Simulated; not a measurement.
# Sr6S5 at 5 levels of theory: results, times and hardware

Sr6S5 has 11 atoms, and is taken here as neutral and with spin multiplicity 5, which need not be its ground state. A run at the MP2/def2-SVP level (228 basis functions) finished in 66 s, on 4 threads of an Intel Xeon at 2.5 GHz, building on an earlier run. Every run below took under five minutes.

Neighbour distances: Sr–Sr 3.48 to 4.68 Å, Sr–S 2.81 to 3.03 Å. Single points, computed with an electronic-structure code. Settings: unrestricted; no search from other starts; core potential; started from an earlier run. Hardware for each run: 4 threads of an Intel Xeon at 2.5 GHz.

| Method | Basis | Energy (hartree) | Correlation energy (hartree) | Wall time | Notes |
| --- | --- | --- | --- | --- | --- |
| LDA | def2-TZVP (383 functions) | −2168.48967 | – | 34 s |  |
| PBE-D4 | def2-TZVP (383 functions) | −2175.08226 | – | 69 s |  |
| r²SCAN-D4 | def2-TZVP (383 functions) | −2175.88779 | – | 2.6 min |  |
| PBE0-D4 | def2-TZVP (383 functions) | −2175.20224 | – | 2.3 min |  |
| MP2 | def2-SVP (228 functions) | −2170.93268 | −1.13130 | 66 s | 25 frozen orbitals |

No ratio to PBE-D4/def2-TZVP is drawn for r²SCAN-D4/def2-TZVP, PBE0-D4/def2-TZVP or MP2/def2-SVP, because of different settings or a start from an earlier run.

The MP2/def2-SVP run was launched with `dft run in.yaml --threads 4 --pin off --events-out ev --progress --plain --max-ram 6963MiB`.

Times are wall-clock times, each measured once on a host shared with other jobs, which makes it rough. The program was a development build of December 2026, and later builds may differ in speed. Results belong to these settings; their convergence is not shown here.
